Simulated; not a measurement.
# CH4BMgN at 5 levels of theory: results, times and hardware

CH4BMgN has 8 atoms, and is taken here as neutral and with spin multiplicity 1. A run at the B3LYP-D4/def2-TZVPP level (181 basis functions) took 2.3 s, on 2 threads of an AMD EPYC 7B13 (Zen 3). Every run below took under ten seconds.

Neighbour distances include: Mg–C 1.98 Å, Mg–B 2.19 Å, B–N 1.36 Å, N–H 1.01 Å. Single points, computed with an electronic-structure code. Settings: def2-TZVPP (181 functions). Each run used 2 threads of an AMD EPYC 7B13 (Zen 3).

| Method | Energy (hartree) | HOMO–LUMO gap (eV) | Wall time |
| --- | --- | --- | --- |
| PBE-D4 | −319.83058 | – | 2.7 s |
| r²SCAN-D4 | −320.00849 | – | 5.5 s |
| B3LYP-D4 | −320.14489 | – | 2.3 s |
| PBE0-D4 | −319.84512 | 1.45 | 2.0 s |
| ωB97M-V | −320.01780 | – | 6.0 s |

On like hardware and at like settings, r²SCAN-D4 took about 2.0 times as long as PBE-D4, and ωB97M-V about 2.2 times.

The B3LYP-D4 run was launched with `dft run in.yaml --threads 2 --pin off --events-out ev --progress --plain --max-ram 4352MiB`.

Times are wall-clock times, each measured once on a host shared with other jobs, which makes it rough. The times of the program are those of a development build of December 2026. Unless noted, its times include a search for a lower state from other starts. Results belong to these settings; their convergence is not shown here.
